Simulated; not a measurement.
# How long does HSE06 take for MnSi23O48?

The system is a supercell of composition MnSi23O48 with a charge of −2 per cell. A run at the HSE06 level (72 atoms, 1×1×1 shifted k mesh) needed 22 s, on one NVIDIA GB200 GPU and 8 threads of an Arm Neoverse V2. Every run below took under a minute.

Cell: 72 atoms, edges of 8.389, 8.389 and 8.036 Å, angles of 90°, 7.85 Å³ per atom. Single point with forces, populations and analysis of states, run with an electronic-structure code. Settings: plane waves to 420 eV with PAW; a 1×1×1 shifted k mesh; spin-polarised; symmetry off. HSE06 took 22 s on one NVIDIA GB200 GPU and 8 threads of an Arm Neoverse V2. Result: gap 4.37 eV, largest force 0.868 eV/Å, net moment 1.00 μB.

The forces show that the atoms are well away from equilibrium.

Starting cell: 72 atoms, edges of 8.389, 8.389 and 8.036 Å, angles of 90°, 7.85 Å³ per atom. Its atoms' positions may differ from those above. Relaxation of the atoms, computed with an electronic-structure code. Further output: populations. Settings: plane waves to 420 eV with PAW; a 1×1×1 shifted k mesh; spin-polarised; symmetry off. PBEsol took 7.3 s on one NVIDIA GB200 GPU and 8 threads of an Arm Neoverse V2. Result: gap 0.61 eV, net moment 1.00 μB.

The HSE06 run was launched with `dft run in.yaml --threads 8 --pin off --max-ram 118750MiB --runs-dir r --events-out ev --progress --plain --backend cuda --devices 0, --max-vram 170GiB`.

Times are wall-clock times, each measured once on a host shared with other jobs, which makes it rough. Other jobs may have used the GPU too. The times of the program are those of a development build of December 2026. With spin, its times can include a search for a lower state. Gaps lie between the cell's highest filled and lowest empty level on the k mesh. The 1×1×1 mesh is coarse, and a denser one would cost more. Results belong to these settings; their convergence is not shown here.
